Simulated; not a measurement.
Timings for CH6AlBSi: BLYP, CCSD(T) and more

CH6AlBSi (SMILES [CH3][Al]1[BH][SiH2]1) has 10 atoms, and is taken here as neutral and with spin multiplicity 1. A run at the CCSD(T)/def2-TZVPP level (230 basis functions) took 78 s, on 2 threads of an Arm Neoverse V1. Every run below took under five minutes.

Neighbour distances include: Al–Si 2.45 Å, Al–C 1.95 Å, B–Si 1.85 Å, Al–B 2.00 Å. Single points, run with an electronic-structure code. Each one ran with 2 threads of an Arm Neoverse V1.

Method      Basis                       Energy (hartree)  Correlation energy (hartree)  HOMO–LUMO gap (eV)  Dipole (D)  Wall time  Notes
BLYP-D4     def2-TZVPP (230 functions)  −598.43673        –                             3.36                –           3.0 s
revPBE-D4   def2-TZVPP (230 functions)  −598.35818        –                             3.44                –           3.0 s
B97M-V      def2-TZVPP (230 functions)  −598.35384        –                             3.75                –           14 s
r²SCAN-D4   def2-TZVPP (230 functions)  −598.37137        –                             3.77                2.45        7.5 s      also forces
HSE06-D4    def2-TZVPP (230 functions)  −598.13018        –                             4.22                –           4.7 s
PBE0-D4     def2-TZVPP (230 functions)  −598.14776        –                             4.97                –           4.4 s
r²SCAN0-D4  def2-TZVPP (230 functions)  −598.35653        –                             5.18                –           7.5 s
PBE-QIDH    def2-TZVPP (230 functions)  −597.95187        –                             –                   –           8.0 s      12 frozen orbitals
MP2         def2-QZVPP (434 functions)  −597.39258        −0.52244                      –                   –           28 s       12 frozen orbitals
RPA@PBE     def2-TZVPP (230 functions)  −597.69837        −0.89270                      –                   –           9.0 s      12 frozen orbitals
CCSD(T)     def2-TZVPP (230 functions)  −597.41556        −0.56364                      –                   –           78 s       12 frozen orbitals

With matching settings and hardware, PBE-QIDH/def2-TZVPP took about 2.7 times as long as BLYP-D4/def2-TZVPP, RPA@PBE/def2-TZVPP about 3.0 times and CCSD(T)/def2-TZVPP about 26 times. No ratio to BLYP-D4/def2-TZVPP is drawn for r²SCAN-D4/def2-TZVPP or MP2/def2-QZVPP, since the runs differ in settings.

The CCSD(T)/def2-TZVPP run was launched with:
    dft run in.yaml --threads 2 --pin off --events-out ev --progress --plain --max-ram 4352MiB

Each time is the wall time of a single run on a host shared with other jobs, which makes it rough. The times of the program are those of a development build of December 2026. Unless noted, its times include a search for a lower state from other starts. The results hold for the settings shown, and need not be converged.
